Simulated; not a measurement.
# Timings for CaNiO2: PBE and r²SCAN

The system is a crystal of composition CaNiO2. A run at the r²SCAN level (8 atoms, 5×5×5 k mesh) needed 16 min, on 1 thread of an Arm Neoverse V1, building on an earlier run.

Cell: 8 atoms, space group Cmcm, edges of 3.405, 7.961 and 3.702 Å, angles of 90°, 90° and 77.7°, 12.25 Å³ per atom. Single point with forces, stress, bands on a path, DOS, Bader charges, populations and fields on a grid, run with an electronic-structure code. Settings: plane waves to 500 eV with PAW; a 5×5×5 k mesh; spin-polarised; symmetry off; started from an earlier run. r²SCAN took 16 min on 1 thread of an Arm Neoverse V1. Result: gap 0.03 eV, pressure 0.2 GPa, largest force 2.208 eV/Å.

The forces show that the atoms are well away from equilibrium.

Another cell: 8 atoms, space group Cmcm, edges of 3.493, 8.169 and 3.819 Å, angles of 90°, 90° and 77.7°, 13.31 Å³ per atom. Single point with forces, stress, bands on a path, DOS, Bader charges, populations and fields on a grid, computed with an electronic-structure code. Settings: plane waves to 420 eV with PAW; a 7×7×7 k mesh; no spin polarisation; started from an earlier run. PBE took 1.8 min on 1 thread of an Intel Xeon Platinum 8375C (Ice Lake). Result: no gap, pressure −5.7 GPa, largest force 1.042 eV/Å.

The forces show that the atoms are well away from equilibrium.

The r²SCAN run was launched with `dft run input.yaml --threads 1 --pin off --max-ram 2560MiB --backend cpu --events-out ev --progress --plain --runs-dir out`.

Each time is the wall time of a single run on a shared host, where other jobs can slow it. The program was a development build of December 2026, and later builds may differ in speed. Gaps are read on the k mesh, which can miss the band edges. Some runs may not have reached the lowest state. Results belong to these settings; their convergence is not shown here.
